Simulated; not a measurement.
Sn3Ge29 at 2 levels of theory: results, times and hardware

The system is a periodic cell of composition Sn3Ge29. A relaxation of the atoms and part of the cell at the r²SCAN level (32 atoms, 3×3×6 shifted k mesh) finished in 39 min, on 8 threads of an Arm Neoverse N1.

Starting cell: 32 atoms, space group P1, edges of 11.350, 11.350 and 5.808 Å, angles of 90°, 23.38 Å³ per atom. Relaxation of the atoms and part of the cell, computed with an electronic-structure code. Settings: plane waves to 500 eV with PAW; a 3×3×6 shifted k mesh; no spin polarisation. r²SCAN took 39 min on 8 threads of an Arm Neoverse N1. Result: relaxed volume 23.44 Å³/atom, gap 0.46 eV.

Starting cell: 32 atoms, space group P1, edges of 11.354, 11.354 and 5.810 Å, angles of 90°, 23.41 Å³ per atom. Relaxation of the atoms and part of the cell, computed with an electronic-structure code. Settings: plane waves to 420 eV with PAW; a 3×3×6 shifted k mesh; no spin polarisation. PBEsol took 19 min on 8 threads of an Arm Neoverse N1. Result: relaxed volume 23.45 Å³/atom, gap 0.13 eV.

The r²SCAN run was launched with:
    dft run input.yaml --threads 8 --pin off --max-ram 12288MiB --backend cpu --events-out ev --progress --plain --runs-dir out

Each time is the wall time of a single run on a shared host, where other jobs can slow it. The times of the program are those of a development build of December 2026. Gaps are read on the k mesh, which can miss the band edges. Results belong to these settings; their convergence is not shown here.
